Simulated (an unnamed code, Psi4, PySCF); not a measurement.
# CF2I at 16 levels of theory: results, times and hardware

CF2I (SMILES F[C](F)I) has 4 atoms, and is taken here as neutral and with spin multiplicity 2. A run at the MP3/def2-SVP level (68 basis functions) finished in 9.9 s in Psi4, on 1 thread of an AMD EPYC 7R43 (Zen 3).

Neighbour distances: C–I 2.11 Å, C–F 1.31 Å. Single points, run with Psi4 1.11. Settings: unrestricted.

| Method | Basis | Energy (hartree) | Correlation energy (hartree) | Dipole (D) | Wall time | Hardware | Notes |
| --- | --- | --- | --- | --- | --- | --- | --- |
| PBE | def2-SVP (68 functions) | −534.99237 | – | 0.30 | 10 s | 1 thread, Intel Xeon 6975P-C (Granite Rapids) | core potential; also forces |
| M06-L | def2-SVP (68 functions) | −535.36619 | – | 0.57 | 17 s | 1 thread, Intel Xeon 6975P-C (Granite Rapids) | core potential; also forces |
| r²SCAN | def2-SVP (68 functions) | −535.24412 | – | 0.36 | 18 s | 1 thread, Intel Xeon 6975P-C (Granite Rapids) | core potential; also forces |
| HF | 3-21G (58 functions) | −7122.69078 | – | 1.09 | 5.1 s | 1 thread, Intel Xeon Platinum 8259CL (Cascade Lake) | also forces |
| B3LYP | def2-SVP (68 functions) | −535.32190 | – | 0.54 | 11 s | 1 thread, Intel Xeon 6975P-C (Granite Rapids) | core potential; also forces |
| HSE06 | def2-SVP (68 functions) | −535.03138 | – | 0.54 | 45 s | 1 thread, AMD EPYC 7R43 (Zen 3) | core potential |
| PBE0 | def2-SVP (68 functions) | −535.01196 | – | 0.53 | 19 s | 1 thread, Intel Xeon Platinum 8275CL (Skylake/Cascade Lake) | core potential; also forces |
| DSD-PBEP86 | def2-SVP (68 functions) | −534.33376 | – | – | 18 s | 1 thread, AMD EPYC 7R43 (Zen 3) | 7 frozen orbitals; core potential; density fitting for correlation |
| MP2 | def2-SV(P) (68 functions) | −533.72674 | −0.59366 | – | 9.3 s | 1 thread, Intel Xeon Platinum 8259CL (Cascade Lake) | 7 frozen orbitals; density fitting; core potential; density fitting for correlation; also forces |
| MP3 | def2-SVP (68 functions) | −533.73537 | −0.60204 | – | 9.9 s | 1 thread, AMD EPYC 7R43 (Zen 3) | 7 frozen orbitals; core potential |

With matching settings and hardware, r²SCAN/def2-SVP took about 1.8 times as long as PBE/def2-SVP, and B3LYP/def2-SVP about 1.1 times. No ratio to PBE/def2-SVP is drawn for some of the others, since the runs differ in hardware or settings.

Neighbour distances at the start: C–I 2.17 Å, C–F 1.32 Å. Geometry optimisations, run with the unnamed code. Settings: unrestricted; core potential.

| Method | Basis | Energy (hartree) | Dipole (D) | Hardware |
| --- | --- | --- | --- | --- |
| PBE-D4 | def2-SVP (68 functions) | −534.99630 | 0.18 | 2 threads, Intel Xeon at 2.5 GHz (Skylake/Cascade Lake) |
| r²SCAN-D4 | def2-TZVPP (143 functions) | −535.55228 | 0.37 | 4 threads, Arm Neoverse N1 |
| HF | def2-SVP (68 functions) | −533.13395 | 0.81 | 2 threads, Intel Xeon at 2.5 GHz (Skylake/Cascade Lake) |
| B3LYP-D4 | def2-TZVPP (143 functions) | −535.63179 | 0.59 | 4 threads, Arm Neoverse N1 |

No ratio to PBE-D4/def2-SVP is drawn for r²SCAN-D4/def2-TZVPP or B3LYP-D4/def2-TZVPP, since the runs differ in hardware and settings.

Another geometry was used too. Neighbour distances: C–I 2.13 Å, C–F 1.31 Å. Single points, computed with PySCF 2.14.0 (with in-house routines). Settings: def2-TZVP (143 functions); unrestricted; density fitting; core potential. Each one ran with 1 thread of an Arm Neoverse V1.

| Method | Energy (hartree) | Dipole (D) |
| --- | --- | --- |
| PBE-D3(BJ) | −535.29679 | 0.22 |
| r²SCAN-D3(BJ) | −535.55199 | 0.21 |
| B3LYP-D3(BJ) | −535.63143 | 0.44 |

The MP3/def2-SVP run was launched with `python job.py`.

Times are wall-clock times, each measured once on a host shared with other jobs, which makes it rough. The unnamed code was a development build of December 2026. The results hold for the settings shown, and need not be converged.
